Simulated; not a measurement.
# The cost of calculations on C2H7FSi2

C2H7FSi2 has 12 atoms, and is taken here as neutral and with spin multiplicity 1. A run at the CCSD(T)/def2-TZVPP level (275 basis functions) took 48 s, on 4 threads of an Intel Xeon 6975P-C (Granite Rapids). Every run below took under a minute.

Neighbour distances include: Si–Si 2.63 Å, Si–C 1.89 to 1.91 Å, C–F 1.38 Å, Si–H 1.49 Å. Single points, computed with an electronic-structure code. Hardware for each run: 4 threads of an Intel Xeon 6975P-C (Granite Rapids).

| Method | Basis | Energy (hartree) | Correlation energy (hartree) | HOMO–LUMO gap (eV) | Dipole (D) | Wall time | Notes |
| --- | --- | --- | --- | --- | --- | --- | --- |
| PBE-D4 | def2-TZVPP (275 functions) | −758.82552 | – | 5.17 | 1.99 | 1.6 s | also forces |
| r²SCAN-D4 | def2-TZVPP (275 functions) | −759.18331 | – | 5.78 | 2.08 | 2.5 s | also forces |
| PBE0-D4 | def2-TZVPP (275 functions) | −758.89612 | – | 7.31 | – | 2.0 s |  |
| ωB97M-V | def2-TZVPP (275 functions) | −759.21086 | – | 11.09 | 2.13 | 6.0 s | also forces |
| ωB97X-V | def2-TZVPP (275 functions) | −759.17989 | – | 11.57 | – | 4.1 s |  |
| B2PLYP | def2-TZVPP (275 functions) | −758.94984 | – | – | – | 3.5 s | 13 frozen orbitals |
| MP2 | def2-QZVPP (521 functions) | −758.10734 | −0.89595 | – | – | 16 s | 13 frozen orbitals |
| CCSD(T) | def2-TZVPP (275 functions) | −758.10231 | −0.91684 | – | – | 48 s | 13 frozen orbitals |

At the same numerical settings on the same kind of machine, r²SCAN-D4/def2-TZVPP took about 1.5 times as long as PBE-D4/def2-TZVPP, and ωB97M-V/def2-TZVPP about 3.6 times. No ratio to PBE-D4/def2-TZVPP is drawn for the other higher levels, since the runs differ in settings.

The CCSD(T)/def2-TZVPP run was launched with `dft run in.yaml --threads 4 --pin off --events-out ev --progress --plain --max-ram 10444MiB`.

Times are wall-clock times, each measured once on a shared host, where other jobs can slow it. The program was a development build of December 2026, and later builds may differ in speed. Unless noted, its times include a search for a lower state from other starts. Results belong to these settings; their convergence is not shown here.
